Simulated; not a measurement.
# RhNiAs at 3 levels of theory: results, times and hardware

The system is a crystal of composition RhNiAs. A relaxation of cell and atoms at the r²SCAN level (6 atoms, 6×6×4 k mesh) finished in 4.0 min, on 1 thread of an Arm Neoverse V2. Every run below took under five minutes.

Starting cell: 6 atoms, space group P4/nmm, edges of 3.565, 3.565 and 6.161 Å, angles of 90°, 13.05 Å³ per atom. Relaxations of cell and atoms, computed with an electronic-structure code. Settings: a 6×6×4 k mesh; no spin polarisation. Each run used 1 thread of an Arm Neoverse V2.

| Method | Basis | Relaxed volume (Å³/atom) | Gap (eV) | Wall time |
| --- | --- | --- | --- | --- |
| PBE | PAW, 420 eV | 13.44 | none | 1.8 min |
| PBEsol | PAW, 420 eV | 12.88 | none | 2.1 min |
| r²SCAN | PAW, 500 eV | 13.08 | none | 4.0 min |

No ratio to PBE is drawn for r²SCAN, since the runs differ in settings.

The r²SCAN run was launched with `dft run input.yaml --threads 1 --pin off --max-ram 2560MiB --backend cpu --events-out ev --progress --plain --runs-dir out`.

Each time is the wall time of a single run on a shared host, where other jobs can slow it. The program was a development build of December 2026, and later builds may differ in speed. Results belong to these settings; their convergence is not shown here.
